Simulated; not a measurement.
# How long does CCSDT take for AsO?

AsO has 2 atoms, and is taken here as neutral and with spin multiplicity 4, which need not be its ground state. A run at the CCSDT/x2c-TZVPPall level (79 basis functions) took 42 s, on 2 threads of an AMD EPYC 7R13 (Zen 3). Every run below took under a minute.

Neighbour distances: As–O 1.86 Å. Single points, run with an electronic-structure code. Settings: def2-QZVPP (146 functions). Each run used 1 thread of an Intel Xeon 6975P-C (Granite Rapids).

| Method | Energy (hartree) | Correlation energy (hartree) | Wall time | Notes |
| --- | --- | --- | --- | --- |
| BLYP | −2311.10266 | – | 4.2 s | unrestricted |
| PBE | −2310.64022 | – | 4.3 s | unrestricted |
| B97M-V | −2310.60912 | – | 8.0 s | unrestricted |
| r²SCAN | −2311.00699 | – | 4.5 s | unrestricted |
| HF | −2309.07754 | – | 9.0 s | unrestricted |
| B3LYP | −2311.09373 | – | 2.6 s | unrestricted |
| PBE0 | −2310.69991 | – | 2.4 s | unrestricted |
| ωB97M-V | −2310.90550 | – | 18 s | unrestricted |
| B2PLYP | −2310.59775 | – | 12 s | 15 frozen orbitals; unrestricted |
| CCSD(T) | −2309.40681 | −0.34090 | 47 s | 15 frozen orbitals; restricted open-shell |

No ratio to PBE is drawn for the higher levels, because of different settings or searches for a lower state.

Another geometry was used too. Neighbour distances: As–O 1.66 Å. The geometry need not be a minimum. Single point, computed with an electronic-structure code. Settings: x2c-TZVPPall (79 functions); unrestricted; no search from other starts; density fitting; scalar-relativistic. CCSDT (15 frozen orbitals) took 42 s on 2 threads of an AMD EPYC 7R13 (Zen 3). Result: energy −2334.17275 hartree, correlation energy −0.32670 hartree.

The CCSDT/x2c-TZVPPall run was launched with `dft run in.yaml --threads 2 --pin off --events-out ev --progress --plain --max-ram 32768MiB --backend cpu`.

Each time is the wall time of a single run on a shared host, where other jobs can slow it. The program was a development build of December 2026, and later builds may differ in speed. Unless noted, its times include a search for a lower state from other starts. Results belong to these settings; their convergence is not shown here.
